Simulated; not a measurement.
# How long does r²SCAN take for Hg3Tl?

The system is a crystal of composition Hg3Tl. A relaxation of cell and atoms at the r²SCAN level (4 atoms, 10×10×10 k mesh) finished in 58 s, on 1 thread of an Intel Xeon 6975P-C (Granite Rapids). Every run below took under five minutes.

Starting cell: 4 atoms, space group Pm-3m, edges of 4.805 Å, angles of 90°, 27.74 Å³ per atom. Relaxations of cell and atoms, run with an electronic-structure code. Settings: a 10×10×10 k mesh; no spin polarisation.

| Method | Basis | Relaxed volume (Å³/atom) | Gap (eV) | Wall time | Hardware | Notes |
| --- | --- | --- | --- | --- | --- | --- |
| PBE-D3(BJ) | PAW, 420 eV | 26.42 | none | 75 s | 1 thread, Arm Neoverse V1 | also fields on a grid |
| r²SCAN | PAW, 500 eV | 27.32 | none | 58 s | 1 thread, Intel Xeon 6975P-C (Granite Rapids) |  |

No ratio is drawn from the two times, since the runs differ in hardware and settings.

The r²SCAN run was launched with `dft run input.yaml --threads 1 --pin off --max-ram 2560MiB --backend cpu --events-out ev --progress --plain --runs-dir out`.

Times are wall-clock times, each measured once on a shared host, where other jobs can slow it. The times of the program are those of a development build of December 2026. Results belong to these settings; their convergence is not shown here.
